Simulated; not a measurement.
# The cost of calculations on CH4AlLiSn

CH4AlLiSn (SMILES [CH3][Al]1[Li-][SnH+]1) has 8 atoms, and is taken here as neutral and with spin multiplicity 1. A run at the r²SCAN-D4/def2-SVP level (87 basis functions) finished in 1.6 s, on 2 threads of an Arm Neoverse V2. Every run below took under ten seconds.

Neighbour distances include: Al–Sn 2.52 Å, Li–Sn 2.64 Å, Al–C 2.01 Å, Li–Al 2.81 Å. Single points, computed with an electronic-structure code. Hardware for each run: 2 threads of an Arm Neoverse V2.

| Method | Basis | Energy (hartree) | Wall time | Notes |
| --- | --- | --- | --- | --- |
| r²SCAN-D4 | def2-SVP (87 functions) | −504.66606 | 1.6 s | no search from other starts; core potential |
| HF | STO-3G (50 functions) | −6249.36780 | 0.38 s |  |

No cost ratio is given, since the runs differ in settings.

The r²SCAN-D4/def2-SVP run was launched with `dft run input.yaml --threads 2 --pin off --max-ram 4350MiB --events-out events.jsonl --progress --plain --runs-dir runs`.

Each time is the wall time of a single run on a shared host, where other jobs can slow it. The program was a development build of December 2026, and later builds may differ in speed. Unless noted, its times include a search for a lower state from other starts. Results belong to these settings; their convergence is not shown here.
